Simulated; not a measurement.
C4H4ClNS2 at 2 levels of theory: results, times and hardware

C4H4ClNS2 (SMILES CSc1sncc1Cl) has 12 atoms, and is taken here as neutral and with spin multiplicity 1. A run at the r²SCAN-D4/def2-SVP level (144 basis functions) took 2.1 s, on 4 threads of an Arm Neoverse V2. Every run below took under ten seconds.

Neighbour distances include: C–Cl 1.72 Å, N–S 1.63 Å, C–S 1.73 to 1.82 Å, C–N 1.30 Å. Single points, computed with an electronic-structure code. Each run used 4 threads of an Arm Neoverse V2.

Method     Basis                     Energy (hartree)  Wall time  Notes
r²SCAN-D4  def2-SVP (144 functions)  −1465.39588       2.1 s      no search from other starts
HF         STO-3G (56 functions)     −1446.59688       0.24 s

No cost ratio is given, since the runs differ in settings.

The r²SCAN-D4/def2-SVP run was launched with:
    dft run input.yaml --threads 4 --pin off --max-ram 7830MiB --events-out events.jsonl --progress --plain --runs-dir runs

Each time is the wall time of a single run on a host shared with other jobs, which makes it rough. The times of the program are those of a development build of December 2026. Unless noted, its times include a search for a lower state from other starts. The results hold for the settings shown, and need not be converged.
